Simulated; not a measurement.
# C3H8Ge2 at 2 levels of theory: results, times and hardware

C3H8Ge2 (SMILES C#C[CH]([GeH3])[GeH3]) has 13 atoms, and is taken here as neutral and with spin multiplicity 1. A run at the r²SCAN-D4/def2-SVP level (146 basis functions) needed 2.0 s, on 4 threads of an Arm Neoverse V2.

Neighbour distances: Ge–C 1.98 Å, C–C 1.20 to 1.44 Å, Ge–H 1.49 to 1.50 Å, C–H 1.05 to 1.09 Å. Single points, run with an electronic-structure code. Hardware for each run: 4 threads of an Arm Neoverse V2.

| Method | Basis | Energy (hartree) | Wall time | Notes |
| --- | --- | --- | --- | --- |
| r²SCAN-D4 | def2-SVP (146 functions) | −4272.35045 | 2.0 s | no search from other starts |
| HF | STO-3G (59 functions) | −4220.33579 | 0.26 s |  |

No ratio is drawn from the two times, since the runs differ in settings.

The r²SCAN-D4/def2-SVP run was launched with `dft run input.yaml --threads 4 --pin off --max-ram 7830MiB --events-out events.jsonl --progress --plain --runs-dir runs`.

Each time is the wall time of a single run on a host shared with other jobs, which makes it rough. The program was a development build of December 2026, and later builds may differ in speed. Unless noted, its times include a search for a lower state from other starts. The results hold for the settings shown, and need not be converged.
